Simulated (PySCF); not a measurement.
# C4H12S6Si4 at 2 levels of theory: results, times and hardware

C4H12S6Si4 has 26 atoms, and is taken here as neutral and with spin multiplicity 1. An NMR calculation at the PBE0/pcSseg-1 level (368 basis functions) took 85 s in PySCF, on 2 threads of an AMD EPYC 9R45 (Zen 5). Every run below took under five minutes.

Neighbour distances: Si–S 2.15 Å, Si–C 1.86 Å, C–H 1.10 Å. NMR calculations, run with PySCF 2.14.0 (with in-house routines). Settings: pcSseg-1 (368 functions); density fitting. Hardware for each run: 2 threads of an AMD EPYC 9R45 (Zen 5).

| Method | Mean C shielding (ppm) | Mean H shielding (ppm) | HOMO–LUMO gap (eV) | Wall time | Notes |
| --- | --- | --- | --- | --- | --- |
| PBE0 | 173.0 | 30.48 | 6.16 | 85 s | also field gradients and fields on a grid |
| ωB97X-D | 173.9 | 30.62 | 9.70 | 94 s |  |

No cost ratio is given, since the runs differ in settings.

Each time is the wall time of a single run on a host shared with other jobs, which makes it rough. Results belong to these settings; their convergence is not shown here.
